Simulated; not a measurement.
# What PBE and CCSDT(Q) cost for GeSiH

GeSiH has 3 atoms, and is taken here with a charge of +1 and with spin multiplicity 3, which need not be its ground state. A run at the CCSDT(Q)/cc-pVTZ level (91 basis functions) took 12 s, on one NVIDIA H100 GPU and 2 threads of an AMD EPYC 7R13 (Zen 3).

Neighbour distances: Ge–Si 2.19 Å, Si–H 1.50 Å. Single points, computed with an electronic-structure code. Settings: unrestricted.

| Method | Basis | Energy (hartree) | Correlation energy (hartree) | Wall time | Hardware | Notes |
| --- | --- | --- | --- | --- | --- | --- |
| PBE | cc-pVTZ (91 functions) | −2366.30692 | – | 1.6 s | 1 thread, AMD EPYC 7R13 (Zen 3) |  |
| r²SCAN | cc-pVTZ (91 functions) | −2366.72643 | – | 4.5 s | 1 thread, AMD EPYC 7R13 (Zen 3) |  |
| HF | cc-pVTZ (91 functions) | −2364.59547 | – | 2.9 s | 1 thread, AMD EPYC 7R13 (Zen 3) |  |
| B3LYP | cc-pVTZ (91 functions) | −2366.83276 | – | 2.3 s | 1 thread, AMD EPYC 7R13 (Zen 3) |  |
| PBE0 | cc-pVTZ (91 functions) | −2366.38136 | – | 2.3 s | 1 thread, AMD EPYC 7R13 (Zen 3) |  |
| ωB97M-V | cc-pVTZ (91 functions) | −2366.62781 | – | 8.5 s | 1 thread, AMD EPYC 7R13 (Zen 3) |  |
| B2PLYP | cc-pVTZ (91 functions) | −2366.23250 | – | 3.3 s | 1 thread, AMD EPYC 7R13 (Zen 3) | 19 frozen orbitals |
| RPA@PBE | cc-pVTZ (91 functions) | −2364.88187 | −0.31980 | 2.1 s | 1 thread, AMD EPYC 7R13 (Zen 3) | 19 frozen orbitals |
| CCSD(T) | cc-pVTZ (91 functions) | −2364.78051 | −0.18504 | 9.0 s | 1 thread, AMD EPYC 7R13 (Zen 3) | 19 frozen orbitals |
| CCSD(T) | def2-QZVPP (189 functions) | −2364.79507 | −0.19327 | 14 s | 1 × NVIDIA H100 + 1 thread, AMD EPYC 7R13 (Zen 3) | 19 frozen orbitals |
| CCSDT(Q) | cc-pVTZ (91 functions) | −2364.78279 | −0.18732 | 12 s | 1 × NVIDIA H100 + 2 threads, AMD EPYC 7R13 (Zen 3) | 19 frozen orbitals |
| CCSDTQ | cc-pVDZ (50 functions) | −2364.67222 | −0.15906 | 29 s | 1 × NVIDIA H100 + 2 threads, AMD EPYC 7R13 (Zen 3) | 19 frozen orbitals |

No ratio to PBE/cc-pVTZ is drawn for the higher levels, because of different hardware or settings or searches for a lower state. CCSDT(Q)/cc-pVTZ lies 2.28 millihartree below CCSD(T)/cc-pVTZ.

The CCSDT(Q)/cc-pVTZ run was launched with `dft run in.yaml --threads 2 --pin off --events-out ev --progress --plain --max-ram 24576MiB --backend cuda --devices 0, --max-vram 18GiB`.

Times are wall-clock times, each measured once on a shared host, where other jobs can slow it. Other jobs may have used the GPU too. The times of the program are those of a development build of December 2026. Unless noted, its times include a search for a lower state from other starts. The results hold for the settings shown, and need not be converged.
